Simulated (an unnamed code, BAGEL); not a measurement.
# How long does CCSD(T) take for SiNH4O?

SiNH4O (SMILES [NH-][SiH2]O) has 7 atoms, and is taken here with a charge of −1 and with spin multiplicity 1. A run at the CCSD(T)/def2-SVPD level (99 basis functions) needed 10 s in the unnamed code, on 1 thread of an AMD EPYC (Zen 3). Every run below took under a minute.

Neighbour distances include: Si–O 1.77 Å, Si–N 1.68 Å, Si–H 1.53 to 1.54 Å, O–H 0.97 Å. Single points, computed with the unnamed code. Hardware for each run: 1 thread of an AMD EPYC (Zen 3).
- MP2 (def2-TZVPPD, 193 functions; 7 frozen orbitals): 5.7 s; energy −421.29689 hartree, correlation energy −0.61394 hartree
- CCSD(T) (def2-SVPD, 99 functions; 7 frozen orbitals): 10 s; energy −420.97602 hartree, correlation energy −0.55363 hartree

No cost ratio is given, since the runs differ in settings.

Another geometry was used too. Neighbour distances include: Si–O 1.64 Å, Si–N 1.74 Å, Si–H 1.48 to 1.49 Å, O–H 0.96 Å. Single points, computed with BAGEL 1.2.2. Settings: def2-SVPD (99 functions); density fitting with qzvpp-jkfit. Each one ran with 1 thread of an Arm Neoverse V2.
- HF: 0.99 s; energy −420.40536 hartree, HOMO–LUMO gap 8.78 eV
- B3LYP: 6.0 s; energy −421.76280 hartree, HOMO–LUMO gap 3.58 eV

No ratio is drawn from the two times, because of a very short run. The highest filled level lies above zero in at least one run, where the extra charge is then held only by the finite basis.

The CCSD(T)/def2-SVPD run was launched with `dft run input.yaml --threads 1 --pin off --max-ram 2610MiB --events-out events.jsonl --progress --plain --runs-dir runs`.

Times are wall-clock times, each measured once on a shared host, where other jobs can slow it. The times of the unnamed code are those of a development build of December 2026. Unless noted, its times include a search for a lower state from other starts. The results hold for the settings shown, and need not be converged.
